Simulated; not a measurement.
# B5 at 10 levels of theory: results, times and hardware

B5 has 5 atoms, and is taken here as neutral and with spin multiplicity 2. A run at the CCSD(T)/def2-TZVPP level (155 basis functions) needed 47 s, on 4 threads of an Arm Neoverse N1, building on an earlier run. Every run below took under a minute.

Neighbour distances: B–B 1.58 to 1.84 Å. Single points, computed with an electronic-structure code. Settings: unrestricted; no search from other starts; started from an earlier run. Hardware for each run: 4 threads of an Arm Neoverse N1.

| Method | Basis | Energy (hartree) | Correlation energy (hartree) | Wall time | Notes |
| --- | --- | --- | --- | --- | --- |
| PBE-D4 | def2-TZVP (155 functions) | −123.81986 | – | 2.7 s |  |
| r²SCAN-D4 | def2-TZVP (155 functions) | −123.93357 | – | 4.9 s |  |
| HF | def2-TZVP (155 functions) | −123.17679 | – | 2.9 s |  |
| LC-ωPBE | def2-TZVP (155 functions) | −123.84798 | – | 6.5 s |  |
| r²SCANh-D4 | def2-TZVP (155 functions) | −123.92712 | – | 6.0 s |  |
| ωB97M-V | def2-TZVP (155 functions) | −123.94417 | – | 9.0 s |  |
| PBE-QIDH | def2-TZVP (155 functions) | −123.78532 | – | 4.3 s | 5 frozen orbitals |
| MP2 | def2-TZVP (155 functions) | −123.57854 | −0.40175 | 1.9 s | 5 frozen orbitals |
| RPA@PBE | def2-TZVP (155 functions) | −123.87674 | −0.75928 | 3.6 s | 5 frozen orbitals |
| CCSD(T) | def2-TZVPP (155 functions) | −123.65269 | −0.47590 | 47 s | 5 frozen orbitals |

No ratio to PBE-D4/def2-TZVP is drawn for the higher levels, because of different settings or a start from an earlier run. ⟨S²⟩ of the unrestricted determinant reaches 1.48, against 0.75 for a pure spin state. The T1 diagnostic reaches 0.062, so coupled cluster is less dependable here than usual.

The CCSD(T)/def2-TZVPP run was launched with `dft run in.yaml --threads 4 --pin off --events-out ev --progress --plain --max-ram 3916MiB`.

Times are wall-clock times, each measured once on a shared host, where other jobs can slow it. The program was a development build of December 2026, and later builds may differ in speed. The results hold for the settings shown, and need not be converged.
